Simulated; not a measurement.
# How long does CCSD(T) take for Be5Te4?

Be5Te4 has 9 atoms, and is taken here as neutral and with spin multiplicity 1. A run at the CCSD(T)/def2-SVP level (149 basis functions) needed 1.8 min, on 4 threads of an AMD EPYC 7B13 (Zen 3), building on an earlier run. Every run below took under five minutes.

Neighbour distances: Be–Te 2.25 to 2.38 Å, Be–Be 2.14 to 2.19 Å. Single points, run with an electronic-structure code. Settings: no search from other starts; core potential; started from an earlier run. Hardware for each run: 4 threads of an AMD EPYC 7B13 (Zen 3).

| Method | Basis | Energy (hartree) | Correlation energy (hartree) | HOMO–LUMO gap (eV) | Wall time | Notes |
| --- | --- | --- | --- | --- | --- | --- |
| PBE-D4 | def2-TZVP (295 functions) | −1145.99113 | – | 1.41 | 7.5 s | also forces |
| r²SCAN-D4 | def2-TZVP (295 functions) | −1146.53422 | – | 1.57 | 11 s |  |
| B3LYP-D4 | def2-TZVP (295 functions) | −1146.53357 | – | 2.39 | 13 s |  |
| HSE06-D4 | def2-TZVP (295 functions) | −1146.07507 | – | 1.94 | 13 s |  |
| PBE0-D4 | def2-TZVP (295 functions) | −1146.08802 | – | 2.63 | 13 s |  |
| MP2 | def2-TZVP (295 functions) | −1143.68784 | −2.22570 | – | 18 s | 16 frozen orbitals |
| CCSD(T) | def2-SVP (149 functions) | −1142.03765 | −0.69654 | – | 1.8 min | 16 frozen orbitals |

No ratio to PBE-D4/def2-TZVP is drawn for the higher levels, since the runs differ in settings.

The CCSD(T)/def2-SVP run was launched with `dft run in.yaml --threads 4 --pin off --events-out ev --progress --plain --max-ram 4787MiB`.

Each time is the wall time of a single run on a host shared with other jobs, which makes it rough. The times of the program are those of a development build of December 2026. The results hold for the settings shown, and need not be converged.
